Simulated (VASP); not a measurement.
# Cr3N at 2 levels of theory: results, times and hardware

The system is a crystal of composition Cr3N. A run at the r²SCAN level (8 atoms, 6×6×3 k mesh) took 24 min in VASP, with 1 MPI rank on an Intel Xeon (Emerald Rapids).

Starting cell: 4 atoms, space group Pm-3m, edges of 3.486 Å, angles of 90°, 10.59 Å³ per atom. Relaxation of cell and atoms, computed with VASP 6.6.1. Further output: populations. Settings: plane waves to 600 eV with PAW (Cr_pv, N); a 6×6×6 k mesh; spin-polarised. PBE took 66 s with 1 MPI rank on an Intel Xeon 6975P-C (Granite Rapids). Result: relaxed volume 10.08 Å³/atom, no gap.

Another cell: 8 atoms, space group Pm-3m, edges of 3.714, 3.714 and 7.428 Å, angles of 90°, 12.81 Å³ per atom. Single point with populations and fields on a grid, run with VASP 6.6.1. Settings: plane waves to 660 eV with PAW (Cr_pv, N); a 6×6×3 k mesh; spin-polarised. r²SCAN took 24 min with 1 MPI rank on an Intel Xeon (Emerald Rapids). Result: no gap, pressure 1.8 GPa, net moment 0.01 μB.

The time of r²SCAN includes a first step with PBE, which took 6.3 min.

Each step of the r²SCAN run was launched with `mpirun -np 1 vasp_std > vasp.out`.

Each time is the wall time of a single run on a host shared with other jobs, which makes it rough. Some runs may not have reached the lowest state. The results hold for the settings shown, and need not be converged.
